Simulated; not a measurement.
# How long does PBE0 take for C8H14Zr?

C8H14Zr has 23 atoms, and is taken here as neutral and with spin multiplicity 3, which need not be its ground state. A run at the PBE0-D4/def2-TZVP level (372 basis functions) finished in 2.1 min, on 4 threads of an Arm Neoverse V2.

Neighbour distances: Zr–C 2.24 to 2.53 Å, C–C 1.42 to 1.43 Å, C–H 1.10 to 1.12 Å. Single points, run with an electronic-structure code. Settings: def2-TZVP (372 functions); unrestricted; no search from other starts; core potential. Hardware for each run: 4 threads of an Arm Neoverse V2.

| Method | Energy (hartree) | Wall time | Notes |
| --- | --- | --- | --- |
| PBE-D4 | −359.92038 | 38 s | started from an earlier run |
| r²SCAN-D4 | −360.15661 | 80 s | started from an earlier run |
| PBE0-D4 | −359.92760 | 2.1 min |  |

No ratio to PBE-D4 is drawn for r²SCAN-D4 or PBE0-D4, because of different settings or a start from an earlier run.

The PBE0-D4 run was launched with `dft run in.yaml --threads 4 --pin off --events-out ev --progress --plain --max-ram 6963MiB`.

Times are wall-clock times, each measured once on a shared host, where other jobs can slow it. The times of the program are those of a development build of December 2026. The results hold for the settings shown, and need not be converged.
